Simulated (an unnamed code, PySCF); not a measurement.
# C4H3ClN2: results and run times by method

C4H3ClN2 (SMILES Clc1ccnnc1) has 10 atoms, and is taken here as neutral and with spin multiplicity 1.

Neighbour distances include: C–Cl 1.72 Å, N–N 1.30 Å, C–N 1.32 Å, C–C 1.38 to 1.40 Å. Single points, run with the unnamed code. Hardware for each run: 2 threads of an Intel Xeon at 2.7 GHz.

| Method | Basis | Energy (hartree) | Wall time | Notes |
| --- | --- | --- | --- | --- |
| r²SCAN-D4 | def2-SVP (117 functions) | −723.36786 | 2.1 s | no search from other starts |
| HF | STO-3G (42 functions) | −713.35143 | 0.31 s |  |

No ratio is drawn from the two times, since the runs differ in settings.

Neighbour distances include: C–Cl 1.72 Å, N–N 1.30 Å, C–N 1.32 Å, C–C 1.38 to 1.40 Å. NMR calculation with field gradients, run with PySCF 2.14.0 (with in-house routines). Settings: pcSseg-1 (141 functions); density fitting; PBE0. Result: mean C shielding 38.9 ppm, mean H shielding 22.90 ppm, HOMO–LUMO gap 5.24 eV.

The r²SCAN-D4/def2-SVP run was launched with `dft run input.yaml --threads 2 --pin off --max-ram 4350MiB --events-out events.jsonl --progress --plain --runs-dir runs`.

Each time is the wall time of a single run on a shared host, where other jobs can slow it. The times of the unnamed code are those of a development build of December 2026. Unless noted, its times include a search for a lower state from other starts. Results belong to these settings; their convergence is not shown here.
